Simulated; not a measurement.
# How long does HSE06 take for Ga2SbAs?

The system is a periodic cell of composition Ga2SbAs. A run at the HSE06 level (64 atoms, 1×1×1 k mesh) needed 74 s, on one NVIDIA H100 GPU and 11 threads of an AMD EPYC 7R13 (Zen 3). Every run below took under five minutes.

Cell: 64 atoms, space group P1, edges of 11.771 Å, angles of 90°, 25.48 Å³ per atom. Single points with forces, populations and analysis of states, run with an electronic-structure code. Settings: a 1×1×1 k mesh; no spin polarisation. Hardware for each run: one NVIDIA H100 GPU and 11 threads of an AMD EPYC 7R13 (Zen 3).

| Method | Basis | Gap (eV) | Largest force (eV/Å) | Wall time | Notes |
| --- | --- | --- | --- | --- | --- |
| PBE | PAW, 420 eV | 0.02 | 0.322 | 12 s |  |
| r²SCAN | PAW, 500 eV | 0.29 | 0.073 | 15 s |  |
| HSE06 | PAW, 420 eV | 0.71 | 0.085 | 74 s | also fields on a grid |

No ratio to PBE is drawn for r²SCAN or HSE06, since the runs differ in settings. From PBE to HSE06 the gap goes from 0.02 to 0.71 eV.

The HSE06 run was launched with `dft run in.yaml --threads 11 --pin off --max-ram 161500MiB --runs-dir r --events-out ev --progress --plain --backend cuda --devices 0, --max-vram 75GiB`.

Times are wall-clock times, each measured once on a shared host, where other jobs can slow it. Other jobs may have used the GPU too. The times of the program are those of a development build of December 2026. Gaps are read on the k mesh, which can miss the band edges. Results belong to these settings; their convergence is not shown here.
